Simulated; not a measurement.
C4H12Sn at 8 levels of theory: results, times and hardware

C4H12Sn has 17 atoms, and is taken here with a charge of +1 and with spin multiplicity 2. A run at the CCSD(T)/def2-TZVPP level (342 basis functions) needed 1.7 min, on one NVIDIA H100 GPU and 2 threads of an AMD EPYC 7R13 (Zen 3). Every run below took under five minutes.

Neighbour distances: Sn–C 2.15 Å, C–H 1.09 Å. Single points, computed with an electronic-structure code. Settings: unrestricted; core potential. Each run used one NVIDIA H100 GPU and 2 threads of an AMD EPYC 7R13 (Zen 3).

Method     Basis                       Energy (hartree)  Correlation energy (hartree)  Wall time  Notes
PBE-D4     def2-TZVPP (342 functions)  −373.44698        –                             20 s
r²SCAN-D4  def2-TZVPP (342 functions)  −373.65513        –                             30 s
B3LYP-D4   def2-TZVPP (342 functions)  −373.77515        –                             17 s
PBE0-D4    def2-TZVPP (342 functions)  −373.47992        –                             38 s
ωB97M-V    def2-TZVPP (342 functions)  −373.49962        –                             56 s
B2PLYP     def2-TZVPP (342 functions)  −373.29277        –                             1.7 min    8 frozen orbitals
MP2        def2-QZVPP (670 functions)  −372.83677        −1.28051                      18 s       8 frozen orbitals
CCSD(T)    def2-TZVPP (342 functions)  −372.66500        −1.11891                      1.7 min    8 frozen orbitals

No ratio to PBE-D4/def2-TZVPP is drawn for the higher levels, because of different settings or searches for a lower state.

The CCSD(T)/def2-TZVPP run was launched with:
    dft run in.yaml --threads 2 --pin off --events-out ev --progress --plain --max-ram 31744MiB --backend cuda --devices 0, --max-vram 18GiB

Each time is the wall time of a single run on a shared host, where other jobs can slow it. Other jobs may have used the GPU too. The program was a development build of December 2026, and later builds may differ in speed. Unless noted, its times include a search for a lower state from other starts. Results belong to these settings; their convergence is not shown here.
